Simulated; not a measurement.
# Timings for C2H3Ge: r²SCAN, PBE0 and more

C2H3Ge (SMILES [CH2+][CH]=[Ge]) has 6 atoms, and is taken here with a charge of +1 and with spin multiplicity 3, which need not be its ground state. A run at the PBE0/def2-TZVPD level (155 basis functions) took 89 s, on 1 thread of an Arm Neoverse N1.

Neighbour distances: Ge–C 2.06 Å, C–C 1.31 Å, C–H 1.09 Å. Single points, run with an electronic-structure code. Settings: unrestricted. Each run used 1 thread of an Arm Neoverse N1.

| Method | Basis | Energy (hartree) | Wall time | Notes |
| --- | --- | --- | --- | --- |
| r²SCAN-D4 | def2-SVP (75 functions) | −2154.21942 | 13 s | no search from other starts |
| HF | STO-3G (31 functions) | −2127.96878 | 2.0 s |  |

No ratio is drawn from the two times, since the runs differ in settings. ⟨S²⟩ of the unrestricted determinant reaches 2.27, against 2.00 for a pure spin state.

Another geometry was used too. Neighbour distances: Ge–C 1.92 Å, C–C 1.37 Å, C–H 1.10 to 1.12 Å. Single point, computed with an electronic-structure code. Settings: def2-TZVPD (155 functions); unrestricted. PBE0 took 89 s on 1 thread of an Arm Neoverse N1. Result: energy −2154.24584 hartree.

The PBE0/def2-TZVPD run was launched with `dft run input.yaml --threads 1 --pin off --max-ram 2610MiB --events-out events.jsonl --progress --plain --runs-dir runs`.

Times are wall-clock times, each measured once on a shared host, where other jobs can slow it. The program was a development build of December 2026, and later builds may differ in speed. Unless noted, its times include a search for a lower state from other starts. The results hold for the settings shown, and need not be converged.
